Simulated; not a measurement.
# C4H9GaO2 at 2 levels of theory: results, times and hardware

C4H9GaO2 has 16 atoms, and is taken here as neutral and with spin multiplicity 1. A run at the r²SCAN-D4/def2-SVP level (161 basis functions) took 6.6 s, on 2 threads of an Intel Xeon at 2.5 GHz (Skylake/Cascade Lake).

Neighbour distances include: Ga–O 2.09 Å, Ga–C 2.03 to 2.08 Å, C–O 1.21 to 1.45 Å, C–C 1.45 Å. Single points, computed with an electronic-structure code. Each run used 2 threads of an Intel Xeon at 2.5 GHz (Skylake/Cascade Lake).

| Method | Basis | Energy (hartree) | HOMO–LUMO gap (eV) | Wall time | Notes |
| --- | --- | --- | --- | --- | --- |
| r²SCAN-D4 | def2-SVP (161 functions) | −2232.43828 | 4.14 | 6.6 s | no search from other starts |
| HF | STO-3G (57 functions) | −2203.37370 | – | 1.6 s |  |

No cost ratio is given, since the runs differ in settings.

The r²SCAN-D4/def2-SVP run was launched with `dft run input.yaml --threads 2 --pin off --max-ram 5220MiB --events-out events.jsonl --progress --plain --runs-dir runs`.

Each time is the wall time of a single run on a shared host, where other jobs can slow it. The program was a development build of December 2026, and later builds may differ in speed. Unless noted, its times include a search for a lower state from other starts. Results belong to these settings; their convergence is not shown here.
